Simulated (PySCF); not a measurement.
# C7H8S at 2 levels of theory: results, times and hardware

C7H8S (SMILES C=C(C)c1ccsc1) has 16 atoms, and is taken here as neutral and with spin multiplicity 1. An NMR calculation at the PBE0/pcseg-1 level (156 basis functions) finished in 14 s in PySCF, on 1 thread of an Arm Neoverse V2. Every run below took under a minute.

Neighbour distances: C–S 1.72 Å, C–C 1.33 to 1.50 Å, C–H 1.07 to 1.09 Å. NMR calculations, run with PySCF 2.14.0 (with in-house routines). Settings: density fitting. Each one ran with 1 thread of an Arm Neoverse V2.

| Method | Basis | Mean C shielding (ppm) | Mean H shielding (ppm) | HOMO–LUMO gap (eV) | Wall time | Notes |
| --- | --- | --- | --- | --- | --- | --- |
| OLYP | def2-SVPD (231 functions) | 84.4 | 26.93 | 3.89 | 22 s | continuum solvent, chloroform |
| PBE0 | pcseg-1 (156 functions) | 78.3 | 26.91 | 5.72 | 14 s |  |

No cost ratio is given, since the runs differ in settings.

Times are wall-clock times, each measured once on a host shared with other jobs, which makes it rough. Results belong to these settings; their convergence is not shown here.
